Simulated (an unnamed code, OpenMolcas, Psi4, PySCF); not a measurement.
GeSiNH7: results and run times by method

GeSiNH7 (SMILES [SiH3][NH][GeH3]) has 10 atoms, and is taken here as neutral and with spin multiplicity 1.

Neighbour distances include: Ge–N 1.84 Å, Si–N 1.72 Å, Ge–H 1.53 to 1.54 Å, Si–H 1.49 Å. Single points, run with OpenMolcas 26.06. Settings: def2-SVP (99 functions). Hardware for each run: 1 thread of an Intel Xeon Platinum 8259CL (Cascade Lake).

Method   Energy (hartree)  Correlation energy (hartree)  HOMO–LUMO gap (eV)  Dipole (D)  Wall time  Notes
BLYP     −2425.07724       –                             5.31                1.02        65 s       also forces
PBE      −2424.51581       –                             5.32                1.03        65 s       also forces
TPSS     −2425.09160       –                             5.69                1.03        83 s       also forces
r²SCAN   −2425.00373       –                             6.02                1.05        78 s       also forces
HF       −2422.44739       –                             14.17               1.05        17 s       also forces
B3LYP    −2425.14208       –                             7.10                1.03        57 s       also forces
BHLYP    −2425.01663       –                             9.74                1.03        56 s       also forces
PBE0     −2424.61579       –                             7.57                1.03        65 s       also forces
B2PLYP   −2424.49910       –                             –                   –           40 s       15 frozen orbitals
MP2      −2422.95832       −0.51093                      –                   –           14 s       15 frozen orbitals
CCSD(T)  −2423.01230       −0.56491                      –                   –           9.0 min    15 frozen orbitals; Cholesky decomposition

With matching settings and hardware, r²SCAN took about 1.2 times as long as PBE, and PBE0 about as long. No ratio to PBE is drawn for B2PLYP, MP2 or CCSD(T), since the runs differ in settings.

The geometry is the same as above. Single points, run with Psi4 1.11. Settings: def2-SVP (99 functions).

Method   Energy (hartree)  Correlation energy (hartree)  HOMO–LUMO gap (eV)  Dipole (D)  Hardware                                               Notes
PBE      −2424.51582       –                             5.32                1.03        1 thread, Intel Xeon Platinum 8559C (Emerald Rapids)   also forces
HSE06    −2424.62880       –                             6.78                1.03        1 thread, Intel Xeon Platinum 8259CL (Cascade Lake)    also forces
B2PLYP   −2424.49905       –                             –                   –           1 thread, Intel Xeon Platinum 8488C (Sapphire Rapids)  15 frozen orbitals; density fitting for correlation
MP2      −2422.95805       −0.51073                      –                   –           1 thread, AMD EPYC 7R43 (Zen 3)                        15 frozen orbitals; density fitting; density fitting for correlation
CCSD(T)  −2423.01230       −0.56491                      –                   –           1 thread, Intel Xeon Platinum 8559C (Emerald Rapids)   15 frozen orbitals

No ratio to PBE is drawn for the higher levels, since the runs differ in hardware or settings.

The geometry is the same as above. Single points, run with the unnamed code. Settings: def2-SVP (99 functions). Each one ran with 1 thread of an Arm Neoverse V1.

Method   Energy (hartree)  Correlation energy (hartree)  HOMO–LUMO gap (eV)  Notes
PBE      −2424.51582       –                             5.32
r²SCAN   −2425.00384       –                             6.02
HF       −2422.44739       –                             14.17
B3LYP    −2425.14209       –                             7.10
MP2      −2422.95832       −0.51093                      –                   15 frozen orbitals
CCSD(T)  −2423.01230       −0.56491                      –                   15 frozen orbitals

MP2 gives 90 % of the correlation energy of CCSD(T).

Neighbour distances include: Ge–N 1.84 Å, Si–N 1.72 Å, Ge–H 1.53 to 1.54 Å, Si–H 1.49 Å. Single points, run with PySCF 2.14.0. Settings: def2-TZVPP (219 functions); density fitting. Hardware for each run: 2 threads of an Intel Xeon 6975P-C (Granite Rapids).

Method     Energy (hartree)  Correlation energy (hartree)  HOMO–LUMO gap (eV)  Dipole (D)  Notes
PBE-D4     −2424.96203       –                             5.09                1.04
r²SCAN-D4  −2425.43834       –                             5.79                1.06
PBE0-D4    −2425.05704       –                             7.27                1.04
PBE-QIDH   −2424.63692       –                             –                   –           15 frozen orbitals
MP2        −2423.49447       −0.60809                      –                   –           15 frozen orbitals
CCSD(T)    −2423.55647       −0.67009                      –                   –           15 frozen orbitals

MP2 gives 91 % of the correlation energy of CCSD(T).

The CCSD(T)/def2-TZVPP run was launched with:
    python input.py

Each time is the wall time of a single run on a host shared with other jobs, which makes it rough. The results hold for the settings shown, and need not be converged.
